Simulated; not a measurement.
# The cost of calculations on C2H2BSi

C2H2BSi has 6 atoms, and is taken here with a charge of +1 and with spin multiplicity 1. A geometry optimisation at the PBE0-D4/def2-TZVP level (142 basis functions) took 27 s, on 2 threads of an Arm Neoverse V1. Every run below took under a minute.

Neighbour distances at the start: Si–C 1.71 to 1.75 Å, B–C 1.43 Å, C–H 1.11 Å. Geometry optimisation, computed with an electronic-structure code. Settings: def2-TZVP (142 functions). PBE0-D4 took 27 s on 2 threads of an Arm Neoverse V1. Result: energy −390.95754 hartree.

Neighbour distances at the start: Si–C 1.65 to 1.77 Å, B–C 1.39 Å, C–H 1.06 to 1.10 Å. Geometry optimisation, computed with an electronic-structure code. Settings: def2-SVP (70 functions). PBE-D4 took 19 s on 2 threads of an Arm Neoverse V1. Result: energy −390.73461 hartree.

The PBE0-D4/def2-TZVP run was launched with `dft run in.yaml --threads 2 --pin off --events-out ev --progress --plain --max-ram 4352MiB`.

Times are wall-clock times, each measured once on a host shared with other jobs, which makes it rough. The times of the program are those of a development build of December 2026. Unless noted, its times include a search for a lower state from other starts. The results hold for the settings shown, and need not be converged.
